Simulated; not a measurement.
Timings for BHBrCl3: PBE, CCSD(T) and more

BHBrCl3 has 6 atoms, and is taken here as neutral and with spin multiplicity 1. A run at the CCSD(T)/def2-TZVPP level (219 basis functions) finished in 26 s, on 8 threads of an Arm Neoverse V1. Every run below took under a minute.

Neighbour distances: B–Br 2.20 Å, B–Cl 1.76 to 1.99 Å, Br–H 1.70 Å, Cl–H 1.55 Å. The geometry comes from a search for a transition state. Single points, computed with an electronic-structure code. Each one ran with 8 threads of an Arm Neoverse V1.

Method     Basis                       Energy (hartree)  Correlation energy (hartree)  HOMO–LUMO gap (eV)  Wall time  Notes
BLYP-D4    def2-TZVPP (219 functions)  −3980.36151       –                             –                   1.4 s
PBE-D4     def2-TZVPP (219 functions)  −3979.37037       –                             –                   1.4 s
B97M-V     def2-TZVPP (219 functions)  −3979.53280       –                             –                   4.9 s
r²SCAN-D4  def2-TZVPP (219 functions)  −3980.22905       –                             –                   3.1 s
HF         STO-3G (51 functions)       −3933.40874       –                             –                   0.15 s
B3LYP-D4   def2-TZVPP (219 functions)  −3980.42614       –                             –                   2.2 s
PBE0-D4    def2-TZVPP (219 functions)  −3979.56801       –                             7.17                2.4 s
ωB97M-V    def2-TZVPP (219 functions)  −3980.12039       –                             –                   6.0 s
PBE-QIDH   def2-TZVPP (219 functions)  −3978.99668       –                             –                   3.7 s      25 frozen orbitals
MP2        def2-QZVPP (386 functions)  −3977.74176       −1.37472                      –                   11 s       25 frozen orbitals
RPA@PBE    def2-TZVPP (219 functions)  −3977.76687       −1.55225                      –                   2.9 s      25 frozen orbitals
CCSD(T)    def2-TZVPP (219 functions)  −3977.35701       −1.07792                      –                   26 s       25 frozen orbitals

At the same numerical settings on the same kind of machine, PBE-QIDH/def2-TZVPP took about 2.6 times as long as PBE-D4/def2-TZVPP, RPA@PBE/def2-TZVPP about 2.0 times and CCSD(T)/def2-TZVPP about 19 times. No ratio to PBE-D4/def2-TZVPP is drawn for MP2/def2-QZVPP, since the runs differ in settings.

The CCSD(T)/def2-TZVPP run was launched with:
    dft run in.yaml --threads 8 --pin off --events-out ev --progress --plain --max-ram 19148MiB

Each time is the wall time of a single run on a shared host, where other jobs can slow it. The times of the program are those of a development build of December 2026. Unless noted, its times include a search for a lower state from other starts. Results belong to these settings; their convergence is not shown here.
